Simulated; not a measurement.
# The cost of calculations on C8H10

C8H10 (SMILES C=CC=CC=CC=C) has 18 atoms, and is taken here as neutral and with spin multiplicity 3, which need not be its ground state. A run at the PBE0/def2-SVPD level (240 basis functions) needed 21 s, on 2 threads of an Arm Neoverse V2.

Neighbour distances: C–C 1.34 to 1.44 Å, C–H 1.09 to 1.10 Å. Single point, run with an electronic-structure code. Settings: def2-SVPD (240 functions); unrestricted. PBE0 took 21 s on 2 threads of an Arm Neoverse V2. Result: energy −310.13127 hartree.

Another geometry was used too. Neighbour distances: C–C 1.33 to 1.44 Å, C–H 1.08 Å. Single point, run with an electronic-structure code. Settings: def2-SVP (162 functions); unrestricted; no search from other starts. r²SCAN-D4 took 6.3 s on 2 threads of an Arm Neoverse V2. Result: energy −310.30965 hartree.

The PBE0/def2-SVPD run was launched with `dft run input.yaml --threads 2 --pin off --max-ram 5220MiB --events-out events.jsonl --progress --plain --runs-dir runs`.

Times are wall-clock times, each measured once on a shared host, where other jobs can slow it. The times of the program are those of a development build of December 2026. Unless noted, its times include a search for a lower state from other starts. The results hold for the settings shown, and need not be converged.
